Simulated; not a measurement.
# The cost of calculations on BNH2S

BNH2S (SMILES BN=S) has 5 atoms, and is taken here as neutral and with spin multiplicity 1. A run at the r²SCAN-D4/def2-SVP level (56 basis functions) finished in 1.2 s, on 1 thread of an Arm Neoverse V1. Every run below took under ten seconds.

Neighbour distances: N–S 1.52 Å, B–N 1.32 Å, B–H 1.17 Å. Single points, run with an electronic-structure code. Each one ran with 1 thread of an Arm Neoverse V1.

| Method | Basis | Energy (hartree) | Wall time | Notes |
| --- | --- | --- | --- | --- |
| r²SCAN-D4 | def2-SVP (56 functions) | −478.68424 | 1.2 s | no search from other starts |
| HF | STO-3G (21 functions) | −472.39023 | 0.10 s |  |

No ratio is drawn from the two times, since the runs differ in settings.

The r²SCAN-D4/def2-SVP run was launched with `dft run input.yaml --threads 1 --pin off --max-ram 2610MiB --events-out events.jsonl --progress --plain --runs-dir runs`.

Times are wall-clock times, each measured once on a shared host, where other jobs can slow it. The program was a development build of December 2026, and later builds may differ in speed. Unless noted, its times include a search for a lower state from other starts. Results belong to these settings; their convergence is not shown here.
